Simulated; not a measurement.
CH3F2OTa at 9 levels of theory: results, times and hardware

CH3F2OTa has 8 atoms, and is taken here with a charge of +1 and with spin multiplicity 2. A run at the CCSD(T)/def2-TZVPP level (222 basis functions) finished in 17 s, on one NVIDIA H100 GPU and 2 threads of an AMD EPYC 7R13 (Zen 3). Every run below took under five minutes.

Neighbour distances: Ta–F 1.87 Å, Ta–O 1.71 Å, Ta–C 2.14 Å, C–H 1.09 Å. Single points, computed with an electronic-structure code. Settings: unrestricted; core potential.

Method     Basis                       Energy (hartree)  Correlation energy (hartree)  Wall time  Hardware                                            Notes
PBE-D4     def2-TZVPP (222 functions)  −371.53247        –                             16 s       2 threads, AMD EPYC 7R13 (Zen 3)
r²SCAN-D4  def2-TZVPP (222 functions)  −371.70087        –                             24 s       2 threads, AMD EPYC 7R13 (Zen 3)
B3LYP-D4   def2-TZVPP (222 functions)  −371.82713        –                             16 s       2 threads, AMD EPYC 7R13 (Zen 3)
PBE0-D4    def2-TZVPP (222 functions)  −371.46369        –                             17 s       2 threads, AMD EPYC 7R13 (Zen 3)
ωB97M-V    def2-TZVPP (222 functions)  −371.60671        –                             68 s       2 threads, AMD EPYC 7R13 (Zen 3)
B2PLYP     def2-TZVPP (222 functions)  −371.50423        –                             36 s       2 threads, AMD EPYC 7R13 (Zen 3)                    4 frozen orbitals
MP2        def2-QZVPP (399 functions)  −371.10274        −1.36533                      24 s       1 × NVIDIA H100 + 2 threads, AMD EPYC 7R13 (Zen 3)  4 frozen orbitals
RPA@PBE0   def2-TZVPP (222 functions)  −371.44216        −1.79880                      85 s       2 threads, AMD EPYC 7R13 (Zen 3)                    4 frozen orbitals
CCSD(T)    def2-TZVPP (222 functions)  −371.02137        −1.30027                      17 s       1 × NVIDIA H100 + 2 threads, AMD EPYC 7R13 (Zen 3)  4 frozen orbitals

No ratio to PBE-D4/def2-TZVPP is drawn for the higher levels, because of different hardware or settings or searches for a lower state.

The CCSD(T)/def2-TZVPP run was launched with:
    dft run in.yaml --threads 2 --pin off --events-out ev --progress --plain --max-ram 22528MiB --backend cuda --devices 0, --max-vram 18GiB

Each time is the wall time of a single run on a shared host, where other jobs can slow it. Other jobs may have used the GPU too. The program was a development build of December 2026, and later builds may differ in speed. Unless noted, its times include a search for a lower state from other starts. Results belong to these settings; their convergence is not shown here.
